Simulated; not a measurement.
# The cost of calculations on C4H6BrClO

C4H6BrClO (SMILES OCC=C(Br)CCl) has 13 atoms, and is taken here as neutral and with spin multiplicity 1. A run at the CCSD(T)/def2-SVP level (150 basis functions) needed 34 s, on 4 threads of an Arm Neoverse V2. Every run below took under a minute.

Neighbour distances include: C–Br 1.93 Å, C–Cl 1.80 Å, C–O 1.41 Å, C–C 1.33 to 1.51 Å. Single points, computed with an electronic-structure code. Each one ran with 4 threads of an Arm Neoverse V2.

| Method | Basis | Energy (hartree) | Correlation energy (hartree) | Wall time | Notes |
| --- | --- | --- | --- | --- | --- |
| MP2 | def2-TZVPP (329 functions) | −3263.18016 | −1.36823 | 8.1 s | 19 frozen orbitals |
| CCSD(T) | def2-SVP (150 functions) | −3262.25491 | −1.18339 | 34 s | 19 frozen orbitals |

No cost ratio is given, since the runs differ in settings.

Another geometry was used too. Neighbour distances include: C–Br 1.92 Å, C–Cl 1.78 Å, C–O 1.40 Å, C–C 1.32 to 1.50 Å. Single point, run with an electronic-structure code. Settings: def2-SVP (150 functions); no search from other starts. r²SCAN-D4 took 1.8 s on 4 threads of an Arm Neoverse V2. Result: energy −3264.78822 hartree.

The CCSD(T)/def2-SVP run was launched with `dft run input.yaml --threads 4 --pin off --max-ram 7830MiB --events-out events.jsonl --progress --plain --runs-dir runs`.

Times are wall-clock times, each measured once on a host shared with other jobs, which makes it rough. The times of the program are those of a development build of December 2026. Unless noted, its times include a search for a lower state from other starts. The results hold for the settings shown, and need not be converged.
